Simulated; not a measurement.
The cost of calculations on Li3Se

Li3Se has 4 atoms, and is taken here with a charge of +1 and with spin multiplicity 3, which need not be its ground state. A run at the CCSD(T)/def2-TZVPP level (105 basis functions) took 11 s, on 4 threads of an Arm Neoverse V2, building on an earlier run.

Neighbour distances: Li–Se 2.43 to 2.65 Å, Li–Li 2.89 Å. Single points, run with an electronic-structure code. Settings: unrestricted. Each one ran with 4 threads of an Arm Neoverse V2.

Method     Basis                       Energy (hartree)  Correlation energy (hartree)  Wall time  Notes
LDA        def2-TZVP (90 functions)    −2420.10606       –                             0.60 s     no search from other starts; started from an earlier run
PBE-D4     def2-TZVP (90 functions)    −2423.51800       –                             1.2 s      no search from other starts; started from an earlier run
B97M-V     def2-TZVP (90 functions)    −2423.58186       –                             4.0 s      no search from other starts; started from an earlier run
r²SCAN-D4  def2-TZVP (90 functions)    −2423.92600       –                             2.8 s      no search from other starts; started from an earlier run
HF         STO-3G (33 functions)       −2395.54810       –                             0.10 s     no search from other starts
B3LYP-D4   def2-TZVP (90 functions)    −2424.00876       –                             1.3 s      no search from other starts; started from an earlier run
BHLYP-D4   def2-TZVP (90 functions)    −2423.94342       –                             1.6 s      no search from other starts; started from an earlier run
PBE0-D4    def2-TZVP (90 functions)    −2423.61127       –                             2.6 s      started from an earlier run
PBE-QIDH   def2-TZVP (90 functions)    −2423.30347       –                             1.9 s      9 frozen orbitals; no search from other starts; started from an earlier run
MP2        def2-TZVP (90 functions)    −2422.43230       −0.34100                      0.45 s     9 frozen orbitals; no search from other starts; started from an earlier run
RPA@PBE    def2-TZVP (90 functions)    −2422.66561       −0.60013                      1.4 s      9 frozen orbitals; no search from other starts; started from an earlier run
CCSD(T)    def2-TZVPP (105 functions)  −2422.46962       −0.37621                      11 s       9 frozen orbitals; no search from other starts; started from an earlier run

No ratio to PBE-D4/def2-TZVP is drawn for the higher levels, because of different settings or a start from an earlier run.

The CCSD(T)/def2-TZVPP run was launched with:
    dft run in.yaml --threads 4 --pin off --events-out ev --progress --plain --max-ram 3916MiB

Each time is the wall time of a single run on a host shared with other jobs, which makes it rough. The times of the program are those of a development build of December 2026. Unless noted, its times include a search for a lower state from other starts. Results belong to these settings; their convergence is not shown here.
